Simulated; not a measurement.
# C5H11F3Ti at 3 levels of theory: results, times and hardware

C5H11F3Ti has 20 atoms, and is taken here with a charge of −1 and with spin multiplicity 2. A run at the PBE0-D4/def2-SVP level (198 basis functions) took 27 s, on 4 threads of an Arm Neoverse V2. Every run below took under five minutes.

Neighbour distances: Ti–F 1.75 to 1.76 Å, Ti–C 2.05 Å, C–C 1.54 Å, C–H 1.11 to 1.12 Å. Single points, run with an electronic-structure code. Settings: def2-SVP (198 functions); unrestricted; no search from other starts. Hardware for each run: 4 threads of an Arm Neoverse V2.

| Method | Energy (hartree) | Wall time | Notes |
| --- | --- | --- | --- |
| PBE-D4 | −1345.14222 | 19 s | started from an earlier run |
| B97M-V | −1345.57896 | 1.9 min | started from an earlier run |
| PBE0-D4 | −1345.19669 | 27 s |  |

No ratio to PBE-D4 is drawn for B97M-V or PBE0-D4, because of different settings or a start from an earlier run. The highest filled level lies above zero in at least one run, where the extra charge is then held only by the finite basis.

The PBE0-D4 run was launched with `dft run in.yaml --threads 4 --pin off --events-out ev --progress --plain --max-ram 4787MiB`.

Each time is the wall time of a single run on a host shared with other jobs, which makes it rough. The program was a development build of December 2026, and later builds may differ in speed. Results belong to these settings; their convergence is not shown here.
